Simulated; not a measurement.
# The cost of calculations on LiCd32O32

The system is a supercell of composition LiCd32O32 with a charge of +1 per cell. A run at the HSE06 level (65 atoms, 1×1×1 shifted k mesh) needed 28 s, on one NVIDIA GB300 GPU and 8 threads of an Arm Neoverse V2. Every run below took under a minute.

Cell: 65 atoms, edges of 9.381 Å, angles of 90°, 12.70 Å³ per atom. Single point with forces, populations and analysis of states, computed with an electronic-structure code. Settings: plane waves to 420 eV with PAW; a 1×1×1 shifted k mesh; no spin polarisation; symmetry off. HSE06 took 28 s on one NVIDIA GB300 GPU and 8 threads of an Arm Neoverse V2. Result: gap 2.38 eV, largest force 0.095 eV/Å.

Starting cell: 65 atoms, edges of 9.381 Å, angles of 90°, 12.70 Å³ per atom. Its atoms' positions may differ from those above. Relaxation of the atoms, run with an electronic-structure code. Further output: populations. Settings: plane waves to 420 eV with PAW; a 1×1×1 shifted k mesh; no spin polarisation; symmetry off. PBEsol took 5.5 s on one NVIDIA GB300 GPU and 8 threads of an Arm Neoverse V2. Result: gap 1.05 eV.

The HSE06 run was launched with `dft run in.yaml --threads 8 --pin off --max-ram 118750MiB --runs-dir r --events-out ev --progress --plain --backend cuda --devices 0,`.

Each time is the wall time of a single run on a host shared with other jobs, which makes it rough. Other jobs may have used the GPU too. The program was a development build of December 2026, and later builds may differ in speed. Gaps lie between the cell's highest filled and lowest empty level on the k mesh. The results hold for the settings shown, and need not be converged.
